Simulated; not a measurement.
# Timings for CHBFSi: PBE, CCSD(T) and more

CHBFSi has 5 atoms, and is taken here as neutral and with spin multiplicity 2. A run at the CCSD(T)/def2-TZVPP level (149 basis functions) took 58 s, on 2 threads of an Arm Neoverse V2.

Neighbour distances: Si–C 1.68 Å, B–F 1.28 Å, B–C 1.37 Å, Si–H 1.51 Å. Single points, computed with an electronic-structure code. Settings: def2-TZVPP (149 functions); unrestricted. Each run used 2 threads of an Arm Neoverse V2.
- PBE-D4: 2.1 s; energy −452.56028 hartree
- r²SCAN-D4: 4.6 s; energy −452.78081 hartree
- B3LYP-D4: 2.9 s; energy −452.91872 hartree
- PBE0-D4: 2.9 s; energy −452.58476 hartree
- ωB97M-V: 12 s; energy −452.81481 hartree
- CCSD(T) (8 frozen orbitals): 58 s; energy −452.12774 hartree, correlation energy −0.62529 hartree

No ratio to PBE-D4 is drawn for the higher levels, because of different settings or searches for a lower state.

The CCSD(T) run was launched with `dft run in.yaml --threads 2 --pin off --events-out ev --progress --plain --max-ram 4352MiB`.

Times are wall-clock times, each measured once on a host shared with other jobs, which makes it rough. The program was a development build of December 2026, and later builds may differ in speed. Unless noted, its times include a search for a lower state from other starts. Results belong to these settings; their convergence is not shown here.
